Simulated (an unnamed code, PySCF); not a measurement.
How long does CCSD(T) take for C4H5F3O2?

C4H5F3O2 (SMILES CCC(=O)OC(F)(F)F) has 14 atoms, and is taken here as neutral and with spin multiplicity 1. A run at the CCSD(T)/def2-SVP level (151 basis functions) needed 69 s in the unnamed code, on 4 threads of an Arm Neoverse V1.

Neighbour distances: C–F 1.33 Å, C–O 1.19 to 1.40 Å, C–C 1.50 to 1.52 Å, C–H 1.10 Å. Single points, computed with the unnamed code. Hardware for each run: 4 threads of an Arm Neoverse V1.

Method   Basis                       Energy (hartree)  Correlation energy (hartree)  Wall time  Notes
MP2      def2-TZVPP (349 functions)  −604.57137        −1.85284                      11 s       9 frozen orbitals
CCSD(T)  def2-SVP (151 functions)    −603.51824        −1.52780                      69 s       9 frozen orbitals

No cost ratio is given, since the runs differ in settings.

Another geometry was used too. Neighbour distances: C–F 1.33 Å, C–O 1.18 to 1.41 Å, C–C 1.49 to 1.52 Å, C–H 1.09 Å. TDDFT calculation with polarisability, computed with PySCF 2.14.0 (with in-house routines). Settings: def2-SVPD (235 functions); density fitting; PBE0 (6 singlets and 2 triplets). Result: lowest singlet excitation 5.88 eV, HOMO–LUMO gap 8.28 eV.

Another geometry was used too. Neighbour distances: C–F 1.33 Å, C–O 1.18 to 1.41 Å, C–C 1.49 to 1.53 Å, C–H 1.09 Å. Single point, run with the unnamed code. Settings: def2-SVP (151 functions); no search from other starts. r²SCAN-D4 took 2.0 s on 4 threads of an Arm Neoverse V1. Result: energy −604.69838 hartree.

The CCSD(T)/def2-SVP run was launched with:
    dft run input.yaml --threads 4 --pin off --max-ram 7830MiB --events-out events.jsonl --progress --plain --runs-dir runs

Times are wall-clock times, each measured once on a host shared with other jobs, which makes it rough. The times of the unnamed code are those of a development build of December 2026. Unless noted, its times include a search for a lower state from other starts. The results hold for the settings shown, and need not be converged.
